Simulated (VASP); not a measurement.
# CaZn: results and run times by method

The system is a crystal of composition CaZn. A relaxation of cell and atoms at the r²SCAN level (2 atoms, 12×12×12 k mesh) needed 4.3 min in VASP, with 1 MPI rank on an Intel Xeon 6975P-C (Granite Rapids). Every run below took under five minutes.

Starting cell: 2 atoms, space group Pm-3m, edges of 3.649 Å, angles of 90°, 24.29 Å³ per atom. Relaxations of cell and atoms, run with VASP 6.6.1. Settings: plane waves to 600 eV with PAW (Ca_sv, Zn); a 12×12×12 k mesh; no spin polarisation. Each one ran with 1 MPI rank on an Intel Xeon 6975P-C (Granite Rapids).
- PBEsol: 64 s; relaxed volume 23.64 Å³/atom, no gap
- r²SCAN: 4.3 min; relaxed volume 24.46 Å³/atom, no gap

No cost ratio is given, since the runs differ in settings. The cell relaxes to 24.46 Å³ per atom with r²SCAN, against 23.64 with PBEsol. The time of r²SCAN includes a first step with PBE, which took 19 s.

Each step of the r²SCAN run was launched with `mpirun -np 1 vasp_std > vasp.out`.

Each time is the wall time of a single run on a shared host, where other jobs can slow it. Results belong to these settings; their convergence is not shown here.
